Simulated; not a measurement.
# CH2Ti: results and run times by method

CH2Ti has 4 atoms, and is taken here as neutral and with spin multiplicity 1. A run at the CCSDT(Q)/def2-SVP level (55 basis functions) took 37 s, on 1 thread of an Arm Neoverse V1.

Neighbour distances: Ti–C 1.81 Å, C–H 1.09 Å. Single points, computed with an electronic-structure code. Settings: def2-SVP (55 functions). Each one ran with 1 thread of an Arm Neoverse V1.

| Method | Energy (hartree) | Correlation energy (hartree) | Dipole (D) | Wall time | Notes |
| --- | --- | --- | --- | --- | --- |
| PBE | −888.20310 | – | – | 41 s | unrestricted |
| r²SCAN | −888.41932 | – | 2.33 | 87 s | unrestricted; also forces |
| HF | −887.18481 | – | – | 9.5 s | unrestricted |
| B3LYP | −888.49467 | – | – | 25 s | unrestricted |
| BHLYP | −888.41355 | – | – | 19 s | unrestricted |
| r²SCAN0 | −888.38526 | – | – | 43 s | unrestricted |
| B2PLYP | −888.16034 | – | – | 44 s | 10 frozen orbitals; unrestricted |
| MP2 | −887.35198 | −0.16717 | – | 2.7 s | 10 frozen orbitals; unrestricted; no search from other starts; also forces |
| RPA@PBE | −887.53952 | −0.44217 | – | 56 s | 10 frozen orbitals; unrestricted |
| CCSDT(Q) | −887.42205 | −0.30779 | – | 37 s | 10 frozen orbitals |

No ratio to PBE is drawn for the higher levels, because of different settings or searches for a lower state. ⟨S²⟩ of the unrestricted determinant reaches 1.71, against 0.00 for a pure spin state. The T1 diagnostic reaches 0.077, so coupled cluster is less dependable here than usual.

Another geometry was used too. Neighbour distances: Ti–C 1.80 Å, C–H 1.03 to 1.13 Å. The geometry need not be a minimum. Single points, run with an electronic-structure code. Settings: def2-SVP (55 functions). Each run used 1 thread of an Arm Neoverse V1.

| Method | Energy (hartree) | Correlation energy (hartree) | Wall time | Notes |
| --- | --- | --- | --- | --- |
| PBE | −888.19717 | – | 22 s | unrestricted |
| CCSD(T) | −887.41155 | −0.30160 | 13 s | 10 frozen orbitals |

No cost ratio is given, since the runs differ in settings. ⟨S²⟩ of the unrestricted determinant reaches 0.82, against 0.00 for a pure spin state. The T1 diagnostic reaches 0.082, so coupled cluster is less dependable here than usual.

The CCSDT(Q) run was launched with `dft run in.yaml --threads 1 --pin off --events-out ev --progress --plain --max-ram 2393MiB`.

Each time is the wall time of a single run on a host shared with other jobs, which makes it rough. The program was a development build of December 2026, and later builds may differ in speed. Unless noted, its times include a search for a lower state from other starts. The results hold for the settings shown, and need not be converged.
